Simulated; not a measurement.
# How long does r²SCAN take for CH4BGaSi?

CH4BGaSi has 8 atoms, and is taken here as neutral and with spin multiplicity 1. A run at the r²SCAN-D4/def2-SVP level (98 basis functions) finished in 0.60 s, on 2 threads of an AMD EPYC 9R45 (Zen 5). Every run below took under ten seconds.

Neighbour distances include: Ga–C 2.15 Å, Si–C 1.94 Å, B–Si 1.91 Å, B–C 1.50 Å. Single points, computed with an electronic-structure code. Each one ran with 2 threads of an AMD EPYC 9R45 (Zen 5).
- r²SCAN-D4 (def2-SVP, 98 functions; no search from other starts): 0.60 s; energy −2279.18054 hartree
- HF (STO-3G, 41 functions): 0.32 s; energy −2250.42840 hartree

No cost ratio is given, since the runs differ in settings.

The r²SCAN-D4/def2-SVP run was launched with `dft run input.yaml --threads 2 --pin off --max-ram 4350MiB --events-out events.jsonl --progress --plain --runs-dir runs`.

Each time is the wall time of a single run on a host shared with other jobs, which makes it rough. The times of the program are those of a development build of December 2026. Unless noted, its times include a search for a lower state from other starts. Results belong to these settings; their convergence is not shown here.
